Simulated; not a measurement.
How long does CCSD(T) take for CH5BOSi?

CH5BOSi has 9 atoms, and is taken here with a charge of −1 and with spin multiplicity 2. A run at the CCSD(T)/def2-SVP level (85 basis functions) finished in 29 s, on 1 thread of an Arm Neoverse V1. Every run below took under a minute.

Neighbour distances include: Si–C 1.95 Å, B–Si 1.97 Å, C–O 1.22 Å, Si–H 1.52 Å. Single points, run with an electronic-structure code. Settings: def2-SVP (85 functions); unrestricted. Each one ran with 1 thread of an Arm Neoverse V1.

Method   Energy (hartree)  Correlation energy (hartree)  Wall time  Notes
PBE      −430.11916        –                             4.8 s
r²SCAN   −430.34193        –                             11 s
HF       −429.00188        –                             4.5 s
B3LYP    −430.47227        –                             5.4 s
ωB97M-V  −430.34737        –                             28 s
MP2      −429.50551        −0.50363                      3.6 s      8 frozen orbitals
CCSD(T)  −429.57172        −0.56984                      29 s       8 frozen orbitals

No ratio to PBE is drawn for the higher levels, because of different settings or searches for a lower state. MP2 gives 88 % of the correlation energy of CCSD(T).

The CCSD(T) run was launched with:
    dft run run.yaml --threads 1 --pin off --max-ram 3480MiB --events-out events.jsonl --progress --plain --runs-dir runs

Times are wall-clock times, each measured once on a host shared with other jobs, which makes it rough. The program was a development build of December 2026, and later builds may differ in speed. Unless noted, its times include a search for a lower state from other starts. The results hold for the settings shown, and need not be converged.
